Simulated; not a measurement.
# Si2PF at 2 levels of theory: results, times and hardware

Si2PF (SMILES F[Si][Si]#P) has 4 atoms, and is taken here as neutral and with spin multiplicity 1. A run at the r²SCAN-D4/def2-SVP level (68 basis functions) took 0.94 s, on 1 thread of an Intel Xeon 6975P-C (Granite Rapids). Every run below took under ten seconds.

Neighbour distances: Si–P 2.04 Å, Si–Si 2.25 Å, Si–F 1.67 Å. Single points, computed with an electronic-structure code. Hardware for each run: 1 thread of an Intel Xeon 6975P-C (Granite Rapids).

| Method | Basis | Energy (hartree) | HOMO–LUMO gap (eV) | Wall time | Notes |
| --- | --- | --- | --- | --- | --- |
| r²SCAN-D4 | def2-SVP (68 functions) | −1019.64496 | 1.49 | 0.94 s | no search from other starts |
| HF | STO-3G (32 functions) | −1005.99227 | – | 0.16 s |  |

No cost ratio is given, since the runs differ in settings.

The r²SCAN-D4/def2-SVP run was launched with `dft run input.yaml --threads 1 --pin off --max-ram 2610MiB --events-out events.jsonl --progress --plain --runs-dir runs`.

Times are wall-clock times, each measured once on a shared host, where other jobs can slow it. The times of the program are those of a development build of December 2026. Unless noted, its times include a search for a lower state from other starts. Results belong to these settings; their convergence is not shown here.
